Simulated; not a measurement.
C2H3FOSi: results and run times by method

C2H3FOSi has 8 atoms, and is taken here as neutral and with spin multiplicity 1. A run at the CCSD(T)/def2-TZVPP level (208 basis functions) needed 1.8 min, on 2 threads of an Arm Neoverse V1. Every run below took under five minutes.

Neighbour distances include: Si–F 1.58 Å, Si–O 1.70 Å, Si–C 1.82 to 2.12 Å, C–O 1.38 Å. Single points, computed with an electronic-structure code. Each one ran with 2 threads of an Arm Neoverse V1.

Method      Basis                       Energy (hartree)  Correlation energy (hartree)  HOMO–LUMO gap (eV)  Dipole (D)  Wall time  Notes
BLYP-D4     def2-TZVPP (208 functions)  −542.71050        –                             4.52                –           2.8 s
revPBE-D4   def2-TZVPP (208 functions)  −542.62385        –                             4.57                –           2.5 s
B97M-V      def2-TZVPP (208 functions)  −542.62194        –                             5.09                –           11 s
r²SCAN-D4   def2-TZVPP (208 functions)  −542.60378        –                             5.02                1.82        7.0 s      also forces
HSE06-D4    def2-TZVPP (208 functions)  −542.34495        –                             6.00                –           3.8 s
PBE0-D4     def2-TZVPP (208 functions)  −542.36333        –                             6.79                –           3.6 s
r²SCAN0-D4  def2-TZVPP (208 functions)  −542.56561        –                             7.10                –           6.5 s
B2PLYP      def2-TZVPP (208 functions)  −542.46423        –                             –                   –           7.0 s      9 frozen orbitals
MP2         def2-QZVPP (388 functions)  −541.89568        −0.97818                      –                   –           23 s       9 frozen orbitals
RPA@PBE     def2-TZVPP (208 functions)  −542.25279        −1.41938                      –                   –           6.5 s      9 frozen orbitals
CCSD(T)     def2-TZVPP (208 functions)  −541.85823        −0.96191                      –                   –           1.8 min    9 frozen orbitals

At the same numerical settings on the same kind of machine, B2PLYP/def2-TZVPP took about 2.5 times as long as BLYP-D4/def2-TZVPP, RPA@PBE/def2-TZVPP about 2.4 times and CCSD(T)/def2-TZVPP about 40 times. No ratio to BLYP-D4/def2-TZVPP is drawn for r²SCAN-D4/def2-TZVPP or MP2/def2-QZVPP, since the runs differ in settings.

The CCSD(T)/def2-TZVPP run was launched with:
    dft run in.yaml --threads 2 --pin off --events-out ev --progress --plain --max-ram 4352MiB

Each time is the wall time of a single run on a shared host, where other jobs can slow it. The times of the program are those of a development build of December 2026. Unless noted, its times include a search for a lower state from other starts. Results belong to these settings; their convergence is not shown here.
